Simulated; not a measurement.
# How long does r²SCAN take for LuF4?

The system is a crystal of composition LuF4. A run at the r²SCAN level (5 atoms, 8×8×8 k mesh) needed 16 s, on 1 thread of an Intel Xeon 6975P-C (Granite Rapids). Every run below took under a minute.

Starting cell: 5 atoms, space group I4/mmm, edges of 4.472 Å, angles of 110.6°, 110.6° and 107.2°, 13.75 Å³ per atom. Relaxation of cell and atoms, run with an electronic-structure code. Further output: fields on a grid. Settings: plane waves to 420 eV with PAW; an 8×8×8 k mesh; no spin polarisation. PBE took 44 s on 1 thread of an Intel Xeon 6975P-C (Granite Rapids). Result: relaxed volume 13.81 Å³/atom, no gap.

Another cell: 5 atoms, edges of 4.477 Å, angles of 109.5°, 109.5° and 109.4°, 13.81 Å³ per atom. Single point with forces and stress, run with an electronic-structure code. Settings: plane waves to 500 eV with PAW; an 8×8×8 k mesh; no spin polarisation. r²SCAN took 16 s on 1 thread of an Intel Xeon 6975P-C (Granite Rapids). Result: no gap, pressure −4.6 GPa.

The r²SCAN run was launched with `dft run input.yaml --threads 1 --pin off --max-ram 2560MiB --backend cpu --events-out ev --progress --plain --runs-dir out`.

Each time is the wall time of a single run on a host shared with other jobs, which makes it rough. The program was a development build of December 2026, and later builds may differ in speed. The results hold for the settings shown, and need not be converged.
